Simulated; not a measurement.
Timings for CuSi4: PBE, MP2 and more

CuSi4 has 5 atoms, and is taken here with a charge of +1 and with spin multiplicity 1. A run at the MP2/def2-TZVP level (193 basis functions) finished in 41 s, on 4 threads of an Arm Neoverse V2, building on an earlier run. Every run below took under a minute.

Neighbour distances: Cu–Si 2.23 Å, Si–Si 2.30 Å. Single points, computed with an electronic-structure code. Settings: def2-TZVP (193 functions); no search from other starts; started from an earlier run. Each run used 4 threads of an Arm Neoverse V2.

Method      Energy (hartree)  Correlation energy (hartree)  HOMO–LUMO gap (eV)  Wall time  Notes
BLYP-D4     −2798.23679       –                             0.24                2.1 s
PBE-D4      −2797.28076       –                             0.24                2.7 s      also forces
r²SCAN-D4   −2797.94668       –                             0.26                5.5 s
BHLYP-D4    −2797.99368       –                             2.94                12 s
PBE0-D4     −2797.32519       –                             1.30                18 s
r²SCANh-D4  −2797.89806       –                             0.50                17 s
MP2         −2795.01730       −0.79334                      –                   41 s       29 frozen orbitals

No ratio to PBE-D4 is drawn for the higher levels, since the runs differ in settings.

The MP2 run was launched with:
    dft run in.yaml --threads 4 --pin off --events-out ev --progress --plain --max-ram 4787MiB

Times are wall-clock times, each measured once on a host shared with other jobs, which makes it rough. The program was a development build of December 2026, and later builds may differ in speed. The results hold for the settings shown, and need not be converged.
